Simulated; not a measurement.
# Timings for KPH2SO3: PBE and r²SCAN

The system is a crystal of composition KPH2SO3. A run at the r²SCAN level (8 atoms, 6×6×6 k mesh) needed 37 s, on 2 threads of an Arm Neoverse V1. Every run below took under a minute.

Cell: 8 atoms, space group Cm, edges of 4.535, 4.535 and 5.921 Å, angles of 103.9°, 103.9° and 88.1°, 14.34 Å³ per atom. Single points with forces, stress and bands on a path, computed with an electronic-structure code. Settings: a 6×6×6 k mesh; no spin polarisation. Hardware for each run: 2 threads of an Arm Neoverse V1.
- PBE (plane waves to 420 eV with PAW): 14 s; gap 4.70 eV, pressure 3.2 GPa, largest force 0.632 eV/Å
- r²SCAN (plane waves to 500 eV with PAW): 37 s; gap 5.29 eV, pressure 0.0 GPa, largest force 0.006 eV/Å

No cost ratio is given, since the runs differ in settings.

The r²SCAN run was launched with `dft run input.yaml --threads 2 --pin off --max-ram 3686MiB --backend cpu --events-out ev --progress --plain --runs-dir out`.

Each time is the wall time of a single run on a host shared with other jobs, which makes it rough. The program was a development build of December 2026, and later builds may differ in speed. Gaps are read on the k mesh, which can miss the band edges. The results hold for the settings shown, and need not be converged.
